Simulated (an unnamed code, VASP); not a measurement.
# H6Cl3F3 at 2 levels of theory: results, times and hardware

The system is a disordered cell of composition H6Cl3F3. A relaxation of the atoms at the r²SCAN-D3(BJ) level (12 atoms, 1×1×1 k mesh) finished in 2.0 min in the unnamed code, on 1 thread of an Arm Neoverse V1.

Starting cell: 12 atoms, edges of 6.122 Å, angles of 90°, 19.13 Å³ per atom. Relaxation of the atoms, computed with the unnamed code. Further output: fields on a grid. Settings: plane waves to 500 eV with PAW; a 1×1×1 k mesh; no spin polarisation. r²SCAN-D3(BJ) took 2.0 min on 1 thread of an Arm Neoverse V1. Result: gap 6.33 eV.

Another structure of this composition: 12 atoms, edges of 6.546 Å, angles of 90°, 23.37 Å³ per atom. Single point with forces, stress and fields on a grid, computed with VASP 6.6.1. Settings: plane waves to 1010 eV with PAW (Cl, F_h, H_h); a 1×1×1 k mesh; no spin polarisation; PBE-D3(BJ) with 1 MPI rank on an Intel Xeon Platinum 8375C (Ice Lake). Result: pressure −0.2 GPa, largest force 0.238 eV/Å.

The r²SCAN-D3(BJ) run was launched with `dft run input.yaml --threads 1 --pin off --max-ram 3072MiB --backend cpu --events-out ev --progress --plain --runs-dir out`.

Each time is the wall time of a single run on a shared host, where other jobs can slow it. The times of the unnamed code are those of a development build of December 2026. Gaps lie between the cell's highest filled and lowest empty level on the k mesh. The 1×1×1 mesh is coarse, and a denser one would cost more. Results belong to these settings; their convergence is not shown here.
